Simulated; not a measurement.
# How long does PBE0 take for B2F?

B2F has 3 atoms, and is taken here with a charge of −1 and with spin multiplicity 3, which need not be its ground state. A run at the PBE0-D4/def2-TZVPD level (114 basis functions) needed 1.1 s, on 4 threads of an Arm Neoverse V1. Every run below took under ten seconds.

Neighbour distances: B–F 1.28 Å, B–B 1.56 Å. Single points, run with an electronic-structure code. Settings: def2-TZVPD (114 functions); unrestricted; no search from other starts. Each one ran with 4 threads of an Arm Neoverse V1.

| Method | Energy (hartree) | Wall time | Notes |
| --- | --- | --- | --- |
| PBE-D4 | −149.32580 | 0.85 s | started from an earlier run |
| r²SCAN-D4 | −149.42625 | 2.7 s | started from an earlier run |
| PBE0-D4 | −149.33148 | 1.1 s |  |

No ratio to PBE-D4 is drawn for r²SCAN-D4 or PBE0-D4, because of different settings or a start from an earlier run. The highest filled level lies above zero in at least one run, where the extra charge is then held only by the finite basis.

The PBE0-D4 run was launched with `dft run in.yaml --threads 4 --pin off --events-out ev --progress --plain --max-ram 3916MiB`.

Each time is the wall time of a single run on a shared host, where other jobs can slow it. The times of the program are those of a development build of December 2026. Results belong to these settings; their convergence is not shown here.
